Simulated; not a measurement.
# The cost of calculations on CoCl3

CoCl3 has 4 atoms, and is taken here with a charge of +1 and with spin multiplicity 4, which need not be its ground state. A run at the PBE0-D4/def2-TZVP level (156 basis functions) finished in 11 s, on 4 threads of an Arm Neoverse V2. Every run below took under a minute.

Neighbour distances: Co–Cl 2.11 Å. Single points, run with an electronic-structure code. Settings: def2-TZVP (156 functions); unrestricted; no search from other starts. Each run used 4 threads of an Arm Neoverse V2.
- PBE-D4 (started from an earlier run): 13 s; energy −2762.37860 hartree
- r²SCAN-D4 (started from an earlier run): 24 s; energy −2763.04886 hartree
- PBE0-D4: 11 s; energy −2762.42713 hartree

No ratio to PBE-D4 is drawn for r²SCAN-D4 or PBE0-D4, because of different settings or a start from an earlier run. ⟨S²⟩ of the unrestricted determinant reaches 4.33, against 3.75 for a pure spin state.

The PBE0-D4 run was launched with `dft run in.yaml --threads 4 --pin off --events-out ev --progress --plain --max-ram 3916MiB`.

Each time is the wall time of a single run on a shared host, where other jobs can slow it. The times of the program are those of a development build of December 2026. The results hold for the settings shown, and need not be converged.
